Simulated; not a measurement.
# The cost of calculations on C4H8O

C4H8O (SMILES CCC1CO1) has 13 atoms, and is taken here as neutral and with spin multiplicity 1. A run at the CCSD(T)/def2-TZVPP level (267 basis functions) needed 51 s, on 4 threads of an Intel Xeon 6975P-C (Granite Rapids). Every run below took under a minute.

Neighbour distances: C–O 1.42 Å, C–C 1.46 to 1.52 Å, C–H 1.09 to 1.10 Å. Single points, computed with an electronic-structure code. Each one ran with 4 threads of an Intel Xeon 6975P-C (Granite Rapids).

| Method | Basis | Energy (hartree) | Correlation energy (hartree) | HOMO–LUMO gap (eV) | Dipole (D) | Wall time | Notes |
| --- | --- | --- | --- | --- | --- | --- | --- |
| LDA | def2-TZVPP (267 functions) | −230.49102 | – | 6.53 | – | 0.75 s |  |
| BLYP-D4 | def2-TZVPP (267 functions) | −232.42948 | – | 6.42 | – | 1.1 s |  |
| B97M-V | def2-TZVPP (267 functions) | −232.49684 | – | 7.20 | – | 3.6 s |  |
| r²SCAN-D4 | def2-TZVPP (267 functions) | −232.37983 | – | 7.66 | 1.87 | 2.2 s | also forces |
| CAM-B3LYP-D4 | def2-TZVPP (267 functions) | −232.40358 | – | 11.21 | – | 1.7 s |  |
| HSE06-D4 | def2-TZVPP (267 functions) | −232.23395 | – | 8.22 | – | 1.6 s |  |
| PBE0-D4 | def2-TZVPP (267 functions) | −232.24768 | – | 9.00 | – | 1.4 s |  |
| PBE-QIDH | def2-TZVPP (267 functions) | −232.20754 | – | – | – | 2.8 s | 5 frozen orbitals |
| MP2 | def2-QZVPP (525 functions) | −232.03046 | −0.98224 | – | – | 15 s | 5 frozen orbitals |
| RPA@PBE | def2-TZVPP (267 functions) | −232.48727 | −1.49946 | – | – | 3.0 s | 5 frozen orbitals |
| CCSD(T) | def2-TZVPP (267 functions) | −232.03599 | −0.99864 | – | – | 51 s | 5 frozen orbitals |

With matching settings and hardware, PBE-QIDH/def2-TZVPP took about 2.4 times as long as BLYP-D4/def2-TZVPP, RPA@PBE/def2-TZVPP about 2.7 times and CCSD(T)/def2-TZVPP about 44 times. No ratio to BLYP-D4/def2-TZVPP is drawn for r²SCAN-D4/def2-TZVPP or MP2/def2-QZVPP, since the runs differ in settings.

The CCSD(T)/def2-TZVPP run was launched with `dft run in.yaml --threads 4 --pin off --events-out ev --progress --plain --max-ram 10444MiB`.

Times are wall-clock times, each measured once on a host shared with other jobs, which makes it rough. The times of the program are those of a development build of December 2026. Unless noted, its times include a search for a lower state from other starts. Results belong to these settings; their convergence is not shown here.
